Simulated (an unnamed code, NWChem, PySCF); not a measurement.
# C5H8 at 11 levels of theory: results, times and hardware

C5H8 (SMILES C=CC=CC) has 13 atoms, and is taken here as neutral and with spin multiplicity 3, which need not be its ground state. A run at the CCSD(T)/def2-SVP level (110 basis functions) finished in 3.8 min in the unnamed code, on 1 thread of an Arm Neoverse V2.

Neighbour distances: C–C 1.33 to 1.49 Å, C–H 1.08 to 1.10 Å. Single points, run with the unnamed code. Settings: def2-SVP (110 functions); unrestricted. Each one ran with 1 thread of an Arm Neoverse V2.

| Method | Energy (hartree) | Correlation energy (hartree) | Wall time | Notes |
| --- | --- | --- | --- | --- |
| BLYP | −194.93256 | – | 14 s |  |
| PBE | −194.77227 | – | 14 s |  |
| r²SCAN | −194.92475 | – | 28 s |  |
| HF | −193.72239 | – | 6.3 s |  |
| B3LYP | −195.05095 | – | 20 s |  |
| BHLYP | −194.91871 | – | 23 s |  |
| PBE0 | −194.80514 | – | 22 s |  |
| MP2 | −194.34857 | −0.62619 | 6.9 s | 5 frozen orbitals |
| CCSD(T) | −194.45253 | −0.73014 | 3.8 min | 5 frozen orbitals |

No ratio to PBE is drawn for the higher levels, because of different settings or searches for a lower state. ⟨S²⟩ of the unrestricted determinant reaches 2.16, against 2.00 for a pure spin state. MP2 gives 86 % of the correlation energy of CCSD(T).

Another geometry was used too. Neighbour distances: C–C 1.33 to 1.50 Å, C–H 1.08 to 1.09 Å. Single points, computed with PySCF 2.14.0. Settings: def2-SVP (110 functions); unrestricted. Hardware for each run: 1 thread of an Arm Neoverse V1.

| Method | Energy (hartree) | Dipole (D) | Notes |
| --- | --- | --- | --- |
| PBE | −194.77023 | 0.54 |  |
| r²SCAN | −194.92325 | 0.50 |  |
| PBE0 | −194.80374 | 0.47 |  |
| B2PLYP | −194.80542 | – | 5 frozen orbitals |

Neighbour distances: C–C 1.33 to 1.49 Å, C–H 1.08 to 1.10 Å. Single points, run with NWChem 7.3.0. Settings: def2-SVP (110 functions); unrestricted.

| Method | Energy (hartree) | Correlation energy (hartree) | Dipole (D) | Hardware | Notes |
| --- | --- | --- | --- | --- | --- |
| SVWN5 | −193.19230 | – | 0.87 | 1 thread, Intel Xeon at 2.6 GHz (Ice Lake) |  |
| HF | −193.72239 | – | 0.48 | 1 thread, Intel Xeon at 2.6 GHz (Ice Lake) |  |
| PBE0 | −194.80514 | – | 0.65 | 1 thread, Intel Xeon Platinum 8259CL (Cascade Lake) |  |
| MP2 | −194.34857 | −0.62619 | – | 1 thread, Intel Xeon at 2.6 GHz (Ice Lake) | 5 frozen orbitals |

No ratio to SVWN5 is drawn for PBE0 or MP2, since the runs differ in hardware or settings. ⟨S²⟩ of the unrestricted determinant reaches 2.16, against 2.00 for a pure spin state.

The CCSD(T) run was launched with `dft run run.yaml --threads 1 --pin off --max-ram 3480MiB --events-out events.jsonl --progress --plain --runs-dir runs`.

Each time is the wall time of a single run on a shared host, where other jobs can slow it. The times of the unnamed code are those of a development build of December 2026. Unless noted, its times include a search for a lower state from other starts. Results belong to these settings; their convergence is not shown here.
